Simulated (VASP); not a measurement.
MnCoF3: results and run times by method

The system is a crystal of composition MnCoF3. A run at the r²SCAN level (5 atoms, 9×9×9 k mesh) finished in 6.0 min in VASP, with 1 MPI rank on an Intel Xeon Platinum 8375C (Ice Lake).

Cell: 5 atoms, space group Pm-3m, edges of 3.623 Å, angles of 90°, 9.51 Å³ per atom. Single point with populations, computed with VASP 6.6.1. Settings: plane waves to 600 eV with PAW (Co, F, Mn_pv); a 5×5×5 k mesh; noncollinear spin. PBE took 38 min with 1 MPI rank on an Intel Xeon. Result: no gap, pressure 48.6 GPa.

Another cell: 5 atoms, space group Pm-3m, edges of 3.639 Å, angles of 90°, 9.64 Å³ per atom. Single point, run with VASP 6.6.1. Settings: plane waves to 660 eV with PAW (Co, F, Mn_pv); a 9×9×9 k mesh; no spin polarisation. r²SCAN took 6.0 min with 1 MPI rank on an Intel Xeon Platinum 8375C (Ice Lake). Result: no gap, pressure 31.4 GPa.

The time of r²SCAN includes a first step with PBE, which took 42 s.

Each step of the r²SCAN run was launched with:
    mpirun -np 1 vasp_std > vasp.out

Each time is the wall time of a single run on a shared host, where other jobs can slow it. The results hold for the settings shown, and need not be converged.
